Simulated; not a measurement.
# How long does CCSD(T) take for C4H8BFO?

C4H8BFO (SMILES BC1CCC(F)O1) has 15 atoms, and is taken here as neutral and with spin multiplicity 1. A run at the CCSD(T)/def2-SVP level (138 basis functions) needed 87 s, on 2 threads of an AMD EPYC (Zen 3). Every run below took under five minutes.

Neighbour distances include: C–F 1.40 Å, C–O 1.38 to 1.45 Å, C–C 1.52 to 1.56 Å, B–C 1.56 Å. Single points, run with an electronic-structure code. Hardware for each run: 2 threads of an AMD EPYC (Zen 3).
- MP2 (def2-TZVPP, 329 functions; 7 frozen orbitals): 29 s; energy −356.47988 hartree, correlation energy −1.24911 hartree
- CCSD(T) (def2-SVP, 138 functions; 7 frozen orbitals): 87 s; energy −355.90383 hartree, correlation energy −1.08629 hartree

No ratio is drawn from the two times, since the runs differ in settings.

Another geometry was used too. Neighbour distances include: C–F 1.40 Å, C–O 1.36 to 1.45 Å, C–C 1.53 to 1.54 Å, B–C 1.58 Å. Single point, run with an electronic-structure code. Settings: def2-SVP (138 functions); no search from other starts. r²SCAN-D4 took 5.7 s on 2 threads of an AMD EPYC (Zen 3). Result: energy −356.65635 hartree, HOMO–LUMO gap 4.35 eV.

The CCSD(T)/def2-SVP run was launched with `dft run input.yaml --threads 2 --pin off --max-ram 5220MiB --events-out events.jsonl --progress --plain --runs-dir runs`.

Each time is the wall time of a single run on a shared host, where other jobs can slow it. The program was a development build of December 2026, and later builds may differ in speed. Unless noted, its times include a search for a lower state from other starts. The results hold for the settings shown, and need not be converged.
